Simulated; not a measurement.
# How long does r²SCAN take for CH7FNSi?

CH7FNSi (SMILES [NH3+]C[SiH2]F) has 11 atoms, and is taken here with a charge of +1 and with spin multiplicity 1. A run at the r²SCAN-D4/def2-SVP level (95 basis functions) took 2.7 s, on 2 threads of an Intel Xeon at 2.5 GHz (Skylake/Cascade Lake).

Neighbour distances include: Si–F 1.58 Å, Si–C 1.95 Å, C–N 1.49 Å, Si–H 1.45 Å. Single points, computed with an electronic-structure code. Hardware for each run: 2 threads of an Intel Xeon at 2.5 GHz (Skylake/Cascade Lake).
- r²SCAN-D4 (def2-SVP, 95 functions; no search from other starts): 2.7 s; energy −485.82748 hartree
- HF (STO-3G, 31 functions): 0.33 s; energy −478.71678 hartree

No ratio is drawn from the two times, since the runs differ in settings.

The r²SCAN-D4/def2-SVP run was launched with `dft run input.yaml --threads 2 --pin off --max-ram 4350MiB --events-out events.jsonl --progress --plain --runs-dir runs`.

Each time is the wall time of a single run on a host shared with other jobs, which makes it rough. The times of the program are those of a development build of December 2026. Unless noted, its times include a search for a lower state from other starts. The results hold for the settings shown, and need not be converged.
